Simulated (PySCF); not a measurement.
C8H10 at 2 levels of theory: results, times and hardware

C8H10 (SMILES C=CC1C2CC3C1C23) has 18 atoms, and is taken here as neutral and with spin multiplicity 1. An NMR calculation at the PBE0/pcSseg-1 level (186 basis functions) finished in 20 s in PySCF, on 1 thread of an Intel Xeon 6975P-C (Granite Rapids). Every run below took under a minute.

Neighbour distances: C–C 1.32 to 1.55 Å, C–H 1.07 to 1.09 Å. NMR calculations, run with PySCF 2.14.0 (with in-house routines). Settings: density fitting. Each run used 1 thread of an Intel Xeon 6975P-C (Granite Rapids).

Method  Basis                     Mean C shielding (ppm)  Mean H shielding (ppm)  HOMO–LUMO gap (eV)  Wall time  Notes
OPBE    MINI (50 functions)       171.2                   27.16                   5.96                7.6 s
PBE0    pcSseg-1 (186 functions)  127.6                   28.39                   7.28                20 s       also field gradients

No cost ratio is given, since the runs differ in settings.

Each time is the wall time of a single run on a host shared with other jobs, which makes it rough. The results hold for the settings shown, and need not be converged.
